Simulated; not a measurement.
# CB2 at 3 levels of theory: results, times and hardware

CB2 has 3 atoms, and is taken here as neutral and with spin multiplicity 3, which need not be its ground state. A run at the PBE0-D4/def2-TZVPD level (111 basis functions) needed 0.70 s, on 4 threads of an Arm Neoverse V2. Every run below took under ten seconds.

Neighbour distances: B–C 1.40 Å, B–B 1.75 Å. Single points, computed with an electronic-structure code. Settings: def2-TZVPD (111 functions); unrestricted; no search from other starts. Each run used 4 threads of an Arm Neoverse V2.

| Method | Energy (hartree) | Wall time | Notes |
| --- | --- | --- | --- |
| PBE-D4 | −87.44525 | 0.70 s | started from an earlier run |
| r²SCAN-D4 | −87.52313 | 1.2 s | started from an earlier run |
| PBE0-D4 | −87.45175 | 0.70 s |  |

No ratio to PBE-D4 is drawn for r²SCAN-D4 or PBE0-D4, because of different settings or a start from an earlier run.

The PBE0-D4 run was launched with `dft run in.yaml --threads 4 --pin off --events-out ev --progress --plain --max-ram 3916MiB`.

Times are wall-clock times, each measured once on a shared host, where other jobs can slow it. The program was a development build of December 2026, and later builds may differ in speed. Results belong to these settings; their convergence is not shown here.
